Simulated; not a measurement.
# The cost of calculations on C3H9GeNO

C3H9GeNO (SMILES NC1CO[CH]1[GeH3]) has 15 atoms, and is taken here as neutral and with spin multiplicity 1. A run at the CCSD(T)/def2-SVP level (147 basis functions) finished in 79 s, on 2 threads of an Arm Neoverse V2. Every run below took under five minutes.

Neighbour distances include: Ge–C 1.99 Å, C–O 1.44 Å, C–N 1.44 Å, C–C 1.54 to 1.57 Å. Single points, computed with an electronic-structure code. Hardware for each run: 2 threads of an Arm Neoverse V2.
- MP2 (def2-TZVPP, 329 functions; 14 frozen orbitals): 19 s; energy −2324.76957 hartree, correlation energy −1.21690 hartree
- CCSD(T) (def2-SVP, 147 functions; 14 frozen orbitals): 79 s; energy −2324.09134 hartree, correlation energy −1.08769 hartree

No ratio is drawn from the two times, since the runs differ in settings.

Another geometry was used too. Neighbour distances include: Ge–C 1.97 Å, C–O 1.42 to 1.44 Å, C–N 1.44 Å, C–C 1.53 Å. Single point, run with an electronic-structure code. Settings: def2-SVP (147 functions); no search from other starts. r²SCAN-D4 took 3.6 s on 2 threads of an Arm Neoverse V2. Result: energy −2326.05094 hartree, HOMO–LUMO gap 6.23 eV.

The CCSD(T)/def2-SVP run was launched with `dft run input.yaml --threads 2 --pin off --max-ram 5220MiB --events-out events.jsonl --progress --plain --runs-dir runs`.

Times are wall-clock times, each measured once on a shared host, where other jobs can slow it. The times of the program are those of a development build of December 2026. Unless noted, its times include a search for a lower state from other starts. Results belong to these settings; their convergence is not shown here.
